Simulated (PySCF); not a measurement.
# How long does B97-2 take for C7H7FO2Si?

C7H7FO2Si (SMILES CC1=C(F)C(=O)C([SiH3])=CC1=O) has 18 atoms, and is taken here as neutral and with spin multiplicity 1. An NMR calculation at the B97-2/pcSseg-1 level (229 basis functions) took 39 s in PySCF, on 1 thread of an AMD EPYC 7B13 (Zen 3).

Neighbour distances include: Si–C 1.90 Å, C–F 1.35 Å, C–O 1.21 to 1.22 Å, C–C 1.34 to 1.49 Å. NMR calculations, computed with PySCF 2.14.0 (with in-house routines). Settings: density fitting. Each run used 1 thread of an AMD EPYC 7B13 (Zen 3).
- OLYP (def2-SVP, 193 functions): 50 s; mean C shielding 60.8 ppm, mean H shielding 28.27 ppm, HOMO–LUMO gap 1.85 eV
- B97-2 (pcSseg-1, 229 functions; continuum solvent, chloroform): 39 s; mean C shielding 45.7 ppm, mean H shielding 28.03 ppm, HOMO–LUMO gap 4.01 eV

No ratio is drawn from the two times, since the runs differ in settings.

Each time is the wall time of a single run on a shared host, where other jobs can slow it. Results belong to these settings; their convergence is not shown here.
